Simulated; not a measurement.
# GaH5O3 at 12 levels of theory: results, times and hardware

GaH5O3 has 9 atoms, and is taken here as neutral and with spin multiplicity 1. A run at the CCSD(T)/def2-TZVPP level (211 basis functions) needed 83 s, on 4 threads of an Arm Neoverse V2. Every run below took under five minutes.

Neighbour distances: Ga–O 1.78 Å, O–H 0.96 Å, H–H 0.75 Å. No bond of normal length joins GaH3O3 and H2, which come within 2.72 Å. The geometry need not be a minimum. Single points, run with an electronic-structure code. Each run used 4 threads of an Arm Neoverse V2.

| Method | Basis | Energy (hartree) | Correlation energy (hartree) | HOMO–LUMO gap (eV) | Wall time | Notes |
| --- | --- | --- | --- | --- | --- | --- |
| BLYP-D4 | def2-TZVPP (211 functions) | −2153.74960 | – | – | 1.1 s |  |
| PBE-D4 | def2-TZVPP (211 functions) | −2153.17607 | – | – | 1.2 s |  |
| B97M-V | def2-TZVPP (211 functions) | −2153.26295 | – | – | 6.5 s |  |
| r²SCAN-D4 | def2-TZVPP (211 functions) | −2153.58918 | – | – | 2.3 s |  |
| HF | STO-3G (38 functions) | −2125.29462 | – | – | 0.10 s |  |
| B3LYP-D4 | def2-TZVPP (211 functions) | −2153.77177 | – | – | 1.5 s |  |
| PBE0-D4 | def2-TZVPP (211 functions) | −2153.21201 | – | 8.20 | 1.7 s |  |
| ωB97M-V | def2-TZVPP (211 functions) | −2153.52729 | – | – | 4.7 s |  |
| PBE-QIDH | def2-TZVPP (211 functions) | −2152.85025 | – | – | 3.0 s | 12 frozen orbitals |
| MP2 | def2-QZVPP (410 functions) | −2152.27055 | −1.29659 | – | 12 s | 12 frozen orbitals |
| RPA@PBE | def2-TZVPP (211 functions) | −2152.35667 | −1.50627 | – | 3.2 s | 12 frozen orbitals |
| CCSD(T) | def2-TZVPP (211 functions) | −2151.94816 | −1.02686 | – | 83 s | 12 frozen orbitals |

With matching settings and hardware, PBE-QIDH/def2-TZVPP took about 2.4 times as long as PBE-D4/def2-TZVPP, RPA@PBE/def2-TZVPP about 2.5 times and CCSD(T)/def2-TZVPP about 66 times. No ratio to PBE-D4/def2-TZVPP is drawn for MP2/def2-QZVPP, since the runs differ in settings.

The CCSD(T)/def2-TZVPP run was launched with `dft run in.yaml --threads 4 --pin off --events-out ev --progress --plain --max-ram 9574MiB`.

Each time is the wall time of a single run on a shared host, where other jobs can slow it. The program was a development build of December 2026, and later builds may differ in speed. Unless noted, its times include a search for a lower state from other starts. Results belong to these settings; their convergence is not shown here.
